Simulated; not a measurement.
GeN2OF2 at 10 levels of theory: results, times and hardware

GeN2OF2 (SMILES N#[N+][O-].[F][Ge][F]) has 6 atoms, and is taken here as neutral and with spin multiplicity 1. A run at the CCSD(T)/pcseg-1 level (97 basis functions) finished in 26 s, on 1 thread of an Intel Xeon at 2.7 GHz. Every run below took under a minute.

Neighbour distances: Ge–F 1.83 Å, N–O 1.14 Å, N–N 1.11 Å. No bond of normal length joins GeF2 and N2O, which come within 2.62 Å. Single points, run with an electronic-structure code. Settings: pcseg-1 (97 functions). Hardware for each run: 1 thread of an Intel Xeon at 2.7 GHz.

Method      Energy (hartree)  Correlation energy (hartree)  Wall time  Notes
PBE-D3(BJ)  −2460.46680       –                             2.9 s
SVWN5       −2455.36866       –                             1.6 s
B97M-V      −2460.57777       –                             9.9 s
HF          −2457.60264       –                             2.7 s
B3LYP-D4    −2461.17886       –                             4.2 s
CAM-B3LYP   −2461.13258       –                             5.1 s
ωB97M-V     −2460.89603       –                             17 s
B2PLYP      −2460.39134       –                             6.3 s      14 frozen orbitals
MP2         −2458.59823       −0.99559                      3.9 s      14 frozen orbitals
CCSD(T)     −2458.61849       −1.01585                      26 s       14 frozen orbitals

On like hardware and at like settings, B97M-V took about 3.5 times as long as PBE-D3(BJ), ωB97M-V about 5.8 times and MP2 about 1.4 times. No ratio to PBE-D3(BJ) is drawn for B2PLYP or CCSD(T), since the runs differ in settings. MP2 gives 98 % of the correlation energy of CCSD(T).

The CCSD(T) run was launched with:
    dft run run.yaml --threads 1 --pin off --max-ram 2610MiB --events-out events.jsonl --progress --plain --runs-dir runs

Each time is the wall time of a single run on a shared host, where other jobs can slow it. The times of the program are those of a development build of December 2026. Unless noted, its times include a search for a lower state from other starts. The results hold for the settings shown, and need not be converged.
